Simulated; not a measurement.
# What PBE and PBE0 cost for Na3Ca3InP4

The system is a periodic cell of composition Na3Ca3InP4. A run at the PBE0 level (22 atoms, 6×6×2 k mesh) took 3.7 min, on 6 threads of an AMD EPYC 9R45 (Zen 5). Every run below took under five minutes.

Starting cell: 22 atoms, space group P6_3mc, edges of 9.358, 9.358 and 7.148 Å, angles of 90°, 90° and 120°, 24.64 Å³ per atom. Relaxations of cell and atoms, run with an electronic-structure code. Settings: a 6×6×4 k mesh; no spin polarisation. Each one ran with 6 threads of an AMD EPYC 9R45 (Zen 5).

| Method | Basis | Relaxed volume (Å³/atom) | Gap (eV) | Wall time |
| --- | --- | --- | --- | --- |
| LDA | PAW (an earlier set), 420 eV | 22.99 | 0.81 | 40 s |
| PBE | PAW (an earlier set), 420 eV | 24.85 | 1.00 | 41 s |
| r²SCAN | PAW (an earlier set), 500 eV | 24.48 | 1.30 | 73 s |

No ratio to PBE is drawn for r²SCAN, since the runs differ in settings.

Another cell: 22 atoms, space group P6_3mc, edges of 9.357, 9.357 and 7.104 Å, angles of 90°, 90° and 120°, 24.48 Å³ per atom. Single point with forces, stress, DOS, Bader charges, populations and fields on a grid, run with an electronic-structure code. Settings: plane waves to 420 eV with PAW (an earlier set); a 6×6×2 k mesh; no spin polarisation. PBE0 took 3.7 min on 6 threads of an AMD EPYC 9R45 (Zen 5). Result: gap 2.30 eV, pressure 0.0 GPa, largest force 0.051 eV/Å.

The PBE0 run was launched with `dft run input.yaml --threads 6 --pin off --max-ram 14336MiB --backend cpu --events-out ev --progress --plain --runs-dir out`.

Each time is the wall time of a single run on a shared host, where other jobs can slow it. The program was a development build of December 2026, and later builds may differ in speed. Gaps are read on the k mesh, which can miss the band edges. Results belong to these settings; their convergence is not shown here.
